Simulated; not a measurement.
CH2O3Si at 2 levels of theory: results, times and hardware

CH2O3Si (SMILES O=[Si]=C(O)O) has 7 atoms, and is taken here as neutral and with spin multiplicity 1. A geometry optimisation at the B3LYP-D4/cc-pVDZ level (84 basis functions) finished in 2.2 min, on 1 thread of an Intel Xeon at 2.7 GHz. Every run below took under five minutes.

Neighbour distances at the start: Si–O 1.51 Å, Si–C 1.86 Å, C–O 1.35 to 1.38 Å, O–H 0.96 to 0.97 Å. Geometry optimisations, run with an electronic-structure code. Settings: cc-pVDZ (84 functions).

Method    Energy (hartree)  Dipole (D)  Wall time  Hardware                                             Notes
PBE-D4    −554.08604        2.00        75 s       1 thread, Intel Xeon Platinum 8259CL (Cascade Lake)  no search from other starts
B3LYP-D4  −554.52493        1.78        2.2 min    1 thread, Intel Xeon at 2.7 GHz

No cost ratio is given, since the runs differ in hardware and settings.

The B3LYP-D4 run was launched with:
    dft run input.yaml --threads 1 --pin off --max-ram 2048MiB --backend cpu --events-out ev --progress --plain --runs-dir out

Times are wall-clock times, each measured once on a shared host, where other jobs can slow it. The times of the program are those of a development build of December 2026. Unless noted, its times include a search for a lower state from other starts. The results hold for the settings shown, and need not be converged.
